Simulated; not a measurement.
# CuSi2H3Cl: results and run times by method

CuSi2H3Cl has 7 atoms, and is taken here with a charge of +1 and with spin multiplicity 1. A run at the CCSD(T)/def2-SVP level (100 basis functions) needed 9.6 s, on 1 thread of an Intel Xeon 6975P-C (Granite Rapids). Every run below took under ten seconds.

Neighbour distances: Cu–Si 2.33 to 2.46 Å, Si–Cl 2.03 Å, Si–Si 2.24 Å, Si–H 1.49 to 1.50 Å. Single points, run with an electronic-structure code. Hardware for each run: 1 thread of an Intel Xeon 6975P-C (Granite Rapids).
- MP2 (def2-TZVPP, 232 functions; 20 frozen orbitals): 9.0 s; energy −2679.13648 hartree, correlation energy −1.28505 hartree
- CCSD(T) (def2-SVP, 100 functions; 20 frozen orbitals): 9.6 s; energy −2677.99870 hartree, correlation energy −0.74140 hartree

No ratio is drawn from the two times, since the runs differ in settings.

The CCSD(T)/def2-SVP run was launched with `dft run input.yaml --threads 1 --pin off --max-ram 2610MiB --events-out events.jsonl --progress --plain --runs-dir runs`.

Each time is the wall time of a single run on a shared host, where other jobs can slow it. The times of the program are those of a development build of December 2026. Unless noted, its times include a search for a lower state from other starts. The results hold for the settings shown, and need not be converged.
